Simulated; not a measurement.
# CH6FNO2Zr at 8 levels of theory: results, times and hardware

CH6FNO2Zr (SMILES C[O][Zr]([NH2])([OH])[F]) has 12 atoms, and is taken here as neutral and with spin multiplicity 1. A run at the CCSD(T)/def2-TZVPP level (295 basis functions) finished in 10 s, on one NVIDIA H100 GPU and 2 threads of an AMD EPYC 7R13 (Zen 3). Every run below took under a minute.

Neighbour distances include: Zr–F 1.93 Å, Zr–O 1.91 to 1.93 Å, Zr–N 2.04 Å, C–O 1.39 Å. Single points, run with an electronic-structure code. Settings: core potential. Each run used one NVIDIA H100 GPU and 2 threads of an AMD EPYC 7R13 (Zen 3).

| Method | Basis | Energy (hartree) | Correlation energy (hartree) | HOMO–LUMO gap (eV) | Dipole (D) | Wall time | Notes |
| --- | --- | --- | --- | --- | --- | --- | --- |
| PBE-D4 | def2-TZVPP (295 functions) | −393.87454 | – | 4.90 | 2.67 | 3.2 s | also forces |
| r²SCAN-D4 | def2-TZVPP (295 functions) | −394.08606 | – | 5.51 | 2.71 | 3.9 s | also forces |
| B3LYP-D4 | def2-TZVPP (295 functions) | −394.26639 | – | 6.47 | 2.75 | 2.1 s | also forces |
| PBE0-D4 | def2-TZVPP (295 functions) | −393.84866 | – | 7.01 | – | 3.1 s |  |
| ωB97X-V | def2-TZVPP (295 functions) | −394.08039 | – | 10.93 | – | 2.9 s |  |
| B2PLYP | def2-TZVPP (295 functions) | −393.91788 | – | – | – | 4.2 s | 5 frozen orbitals |
| MP2 | def2-QZVPP (546 functions) | −393.55679 | −1.61620 | – | – | 5.0 s | 5 frozen orbitals |
| CCSD(T) | def2-TZVPP (295 functions) | −393.46559 | −1.54604 | – | – | 10 s | 5 frozen orbitals |

No ratio to PBE-D4/def2-TZVPP is drawn for the higher levels, because of different settings or a GPU on a shared host.

The CCSD(T)/def2-TZVPP run was launched with `dft run in.yaml --threads 2 --pin off --events-out ev --progress --plain --max-ram 22528MiB --backend cuda --devices 0, --max-vram 18GiB`.

Each time is the wall time of a single run on a shared host, where other jobs can slow it. Other jobs may have used the GPU too. The program was a development build of December 2026, and later builds may differ in speed. Unless noted, its times include a search for a lower state from other starts. The results hold for the settings shown, and need not be converged.
